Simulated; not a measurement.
# How long does r²SCAN take for BaZn2?

The system is a crystal of composition BaZn2. A relaxation of cell and atoms at the r²SCAN level (6 atoms, 8×8×10 k mesh) took 2.5 min, on 4 threads of an Arm Neoverse V2. Every run below took under ten minutes.

Starting cell: 6 atoms, space group C2/c, edges of 6.077, 6.077 and 5.074 Å, angles of 113.9°, 113.9° and 77.1°, 26.04 Å³ per atom. Relaxations of cell and atoms, run with an electronic-structure code. Settings: an 8×8×10 k mesh; no spin polarisation.
- PBE (plane waves to 420 eV with PAW): 7.1 min on 1 thread of an Arm Neoverse V2; relaxed volume 26.60 Å³/atom, no gap
- r²SCAN (plane waves to 500 eV with PAW): 2.5 min on 4 threads of an Arm Neoverse V2; relaxed volume 25.77 Å³/atom, no gap

No cost ratio is given, since the runs differ in hardware and settings.

The r²SCAN run was launched with `dft run input.yaml --threads 4 --pin off --max-ram 8192MiB --backend cpu --events-out ev --progress --plain --runs-dir out`.

Each time is the wall time of a single run on a host shared with other jobs, which makes it rough. The times of the program are those of a development build of December 2026. Results belong to these settings; their convergence is not shown here.
